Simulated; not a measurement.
C3H10AlFO at 3 levels of theory: results, times and hardware

C3H10AlFO (SMILES CC[O+]([AlH3-])CF) has 16 atoms, and is taken here as neutral and with spin multiplicity 1. A run at the CCSD(T)/def2-SVP level (138 basis functions) needed 23 s, on 4 threads of an Arm Neoverse V1. Every run below took under a minute.

Neighbour distances include: Al–O 2.02 Å, C–F 1.36 Å, C–O 1.40 to 1.46 Å, C–C 1.51 Å. Single points, run with an electronic-structure code. Each run used 4 threads of an Arm Neoverse V1.

Method   Basis                       Energy (hartree)  Correlation energy (hartree)  Wall time  Notes
MP2      def2-TZVPP (337 functions)  −536.86903        −1.11052                      8.1 s      10 frozen orbitals
CCSD(T)  def2-SVP (138 functions)    −536.30180        −0.97100                      23 s       10 frozen orbitals

No ratio is drawn from the two times, since the runs differ in settings.

Another geometry was used too. Neighbour distances include: Al–O 1.89 Å, C–F 1.36 Å, C–O 1.37 to 1.43 Å, C–C 1.52 Å. Single point, computed with an electronic-structure code. Settings: def2-SVP (138 functions); no search from other starts. r²SCAN-D4 took 2.0 s on 4 threads of an Arm Neoverse V1. Result: energy −537.32129 hartree.

The CCSD(T)/def2-SVP run was launched with:
    dft run input.yaml --threads 4 --pin off --max-ram 7830MiB --events-out events.jsonl --progress --plain --runs-dir runs

Times are wall-clock times, each measured once on a shared host, where other jobs can slow it. The times of the program are those of a development build of December 2026. Unless noted, its times include a search for a lower state from other starts. Results belong to these settings; their convergence is not shown here.
